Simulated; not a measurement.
# How long does CCSD(T) take for C6H9NO?

C6H9NO (SMILES C=CC1CCC(=O)N1) has 17 atoms, and is taken here as neutral and with spin multiplicity 1. A run at the CCSD(T)/def2-SVP level (157 basis functions) finished in 2.3 min, on 2 threads of an Arm Neoverse V1. Every run below took under five minutes.

Neighbour distances include: C–O 1.21 Å, C–N 1.37 to 1.46 Å, C–C 1.33 to 1.55 Å, N–H 1.01 Å. Single points, computed with an electronic-structure code. Each run used 2 threads of an Arm Neoverse V1.
- MP2 (def2-TZVPP, 374 functions; 8 frozen orbitals): 28 s; energy −363.31066 hartree, correlation energy −1.41065 hartree
- CCSD(T) (def2-SVP, 157 functions; 8 frozen orbitals): 2.3 min; energy −362.74794 hartree, correlation energy −1.25569 hartree

No ratio is drawn from the two times, since the runs differ in settings.

Another geometry was used too. Neighbour distances include: C–O 1.21 Å, C–N 1.35 to 1.45 Å, C–C 1.32 to 1.54 Å, N–H 1.01 Å. Single point, computed with an electronic-structure code. Settings: def2-SVP (157 functions); no search from other starts. r²SCAN-D4 took 5.7 s on 2 threads of an Arm Neoverse V1. Result: energy −363.55267 hartree, HOMO–LUMO gap 4.89 eV.

The CCSD(T)/def2-SVP run was launched with `dft run input.yaml --threads 2 --pin off --max-ram 5220MiB --events-out events.jsonl --progress --plain --runs-dir runs`.

Times are wall-clock times, each measured once on a shared host, where other jobs can slow it. The program was a development build of December 2026, and later builds may differ in speed. Unless noted, its times include a search for a lower state from other starts. The results hold for the settings shown, and need not be converged.
